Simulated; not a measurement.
# Timings for LiSi72N96: PBE, HSE06 and more

The system is a supercell of composition LiSi72N96 with a charge of +1 per cell. A run at the HSE06 level (169 atoms, 1×1×1 k mesh) took 4.0 min, on 8 threads of an Intel Xeon Platinum 8488C (Sapphire Rapids). Every run below took under five minutes.

Cell: 169 atoms, edges of 13.273, 13.273 and 11.705 Å, angles of 90°, 90° and 120°, 10.57 Å³ per atom. Single points with forces, run with an electronic-structure code. Settings: no spin polarisation. Each run used 8 threads of an Intel Xeon Platinum 8488C (Sapphire Rapids).
- PBE (plane waves to 420 eV with PAW (an earlier set); 1×1×1 shifted mesh): 28 s; gap 4.80 eV, largest force 0.022 eV/Å
- r²SCAN (plane waves to 500 eV with PAW (an earlier set); 1×1×1 mesh): 22 s; gap 4.95 eV, largest force 0.079 eV/Å
- HSE06 (plane waves to 420 eV with PAW (an earlier set); 1×1×1 mesh): 4.0 min; gap 5.74 eV, largest force 0.053 eV/Å

No ratio to PBE is drawn for r²SCAN or HSE06, since the runs differ in settings.

The HSE06 run was launched with `dft run input.yaml --threads 8 --pin off --max-ram 19783MiB --backend cpu --events-out ev --progress --plain --runs-dir out`.

Times are wall-clock times, each measured once on a shared host, where other jobs can slow it. The program was a development build of December 2026, and later builds may differ in speed. Gaps lie between the cell's highest filled and lowest empty level on the k mesh. The results hold for the settings shown, and need not be converged.
